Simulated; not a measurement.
# C8H10 at 11 levels of theory: results, times and hardware

C8H10 (SMILES Cc1ccc(C)cc1) has 18 atoms, and is taken here as neutral and with spin multiplicity 1. A run at the CCSD(T)/def2-TZVPP level (388 basis functions) took 32 s, on one NVIDIA H100 GPU and 2 threads of an AMD EPYC 7R13 (Zen 3). Every run below took under a minute.

Neighbour distances: C–C 1.39 to 1.50 Å, C–H 1.09 Å. Single points, computed with an electronic-structure code. Hardware for each run: one NVIDIA H100 GPU and 2 threads of an AMD EPYC 7R13 (Zen 3).

| Method | Basis | Energy (hartree) | Correlation energy (hartree) | HOMO–LUMO gap (eV) | Wall time | Notes |
| --- | --- | --- | --- | --- | --- | --- |
| BLYP-D4 | def2-TZVPP (388 functions) | −310.87555 | – | 4.64 | 7.5 s |  |
| revPBE-D4 | def2-TZVPP (388 functions) | −310.95655 | – | 4.69 | 7.5 s |  |
| B97M-V | def2-TZVPP (388 functions) | −311.01396 | – | 5.02 | 7.0 s |  |
| r²SCAN-D4 | def2-TZVPP (388 functions) | −310.80929 | – | 4.99 | 11 s | also forces |
| HSE06-D4 | def2-TZVPP (388 functions) | −310.60728 | – | 5.75 | 9.5 s |  |
| PBE0-D4 | def2-TZVPP (388 functions) | −310.62687 | – | 6.52 | 10 s |  |
| ωB97X-V | def2-TZVPP (388 functions) | −310.90342 | – | 10.71 | 9.0 s |  |
| PBE-QIDH | def2-TZVPP (388 functions) | −310.56374 | – | – | 9.5 s | 8 frozen orbitals |
| MP2 | def2-QZVPP (756 functions) | −310.28202 | −1.38130 | – | 14 s | 8 frozen orbitals |
| RPA@PBE | def2-TZVPP (388 functions) | −310.91786 | −2.09774 | – | 13 s | 8 frozen orbitals |
| CCSD(T) | def2-TZVPP (388 functions) | −310.29709 | −1.40959 | – | 32 s | 8 frozen orbitals |

No ratio to BLYP-D4/def2-TZVPP is drawn for the higher levels, because of different settings or a GPU on a shared host.

The CCSD(T)/def2-TZVPP run was launched with `dft run in.yaml --threads 2 --pin off --events-out ev --progress --plain --max-ram 32768MiB --backend cuda --devices 0, --max-vram 18GiB`.

Each time is the wall time of a single run on a shared host, where other jobs can slow it. Other jobs may have used the GPU too. The times of the program are those of a development build of December 2026. Unless noted, its times include a search for a lower state from other starts. The results hold for the settings shown, and need not be converged.
